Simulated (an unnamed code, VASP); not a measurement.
# What r²SCAN cost for CaGeH6

The system is a crystal of composition CaGeH6. A relaxation of cell and atoms at the r²SCAN+rVV10 level (8 atoms, 6×6×6 k mesh) needed 15 min in VASP, with 1 MPI rank on an Intel Xeon.

Starting cell: 8 atoms, space group R-3m, edges of 4.207 Å, angles of 99.9°, 8.84 Å³ per atom. Relaxation of cell and atoms, run with VASP 6.6.1. Settings: plane waves to 550 eV with PAW (Ca_sv, Ge_d, H); a 6×6×6 k mesh; no spin polarisation. r²SCAN+rVV10 took 15 min with 1 MPI rank on an Intel Xeon. Result: relaxed volume 9.00 Å³/atom, gap 0.62 eV.

The time of r²SCAN+rVV10 includes a first relaxation with PBE, which took 4.0 min.

Starting cell: 8 atoms, space group R-3m, edges of 4.725 Å, angles of 97.9°, 12.77 Å³ per atom. Relaxation of cell and atoms, computed with the unnamed code. Settings: plane waves to 420 eV with PAW; a 4×4×4 k mesh; no spin polarisation; PBEsol. Result: relaxed volume 8.84 Å³/atom, no gap.

Each step of the r²SCAN+rVV10 run was launched with `mpirun -np 1 vasp_std > vasp.out`.

Times are wall-clock times, each measured once on a shared host, where other jobs can slow it. Gaps are read on the k mesh, which can miss the band edges. Results belong to these settings; their convergence is not shown here.
